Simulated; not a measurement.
# How long does r²SCAN take for BeMn?

The system is a crystal of composition BeMn. A run at the r²SCAN level (4 atoms, 6×6×6 k mesh) took 22 s, on 1 thread of an Arm Neoverse V2.

Starting cell: 4 atoms, space group Cmcm, edges of 4.292, 4.292 and 2.995 Å, angles of 90°, 90° and 139.2°, 9.02 Å³ per atom. Relaxation of cell and atoms, computed with an electronic-structure code. Further output: populations. Settings: plane waves to 420 eV with PAW; an 8×8×6 k mesh; spin-polarised. PBEsol took 2.3 min on 1 thread of an Arm Neoverse V2. Result: relaxed volume 9.09 Å³/atom, no gap, net moment 1.49 μB.

Another cell: 4 atoms, space group Cmcm, edges of 4.305, 4.305 and 3.003 Å, angles of 90°, 90° and 139.1°, 9.10 Å³ per atom. Single point with forces, stress and populations, computed with an electronic-structure code. Settings: plane waves to 500 eV with PAW; a 6×6×6 k mesh; spin-polarised. r²SCAN took 22 s on 1 thread of an Arm Neoverse V2. Result: no gap, pressure 25.3 GPa, largest force 1.864 eV/Å, net moment 5.01 μB.

The forces show that the atoms are well away from equilibrium.

The r²SCAN run was launched with `dft run input.yaml --threads 1 --pin off --max-ram 2560MiB --backend cpu --events-out ev --progress --plain --runs-dir out`.

Times are wall-clock times, each measured once on a host shared with other jobs, which makes it rough. The program was a development build of December 2026, and later builds may differ in speed. With spin, its times can include a search for a lower state. Some runs may not have reached the lowest state. Results belong to these settings; their convergence is not shown here.
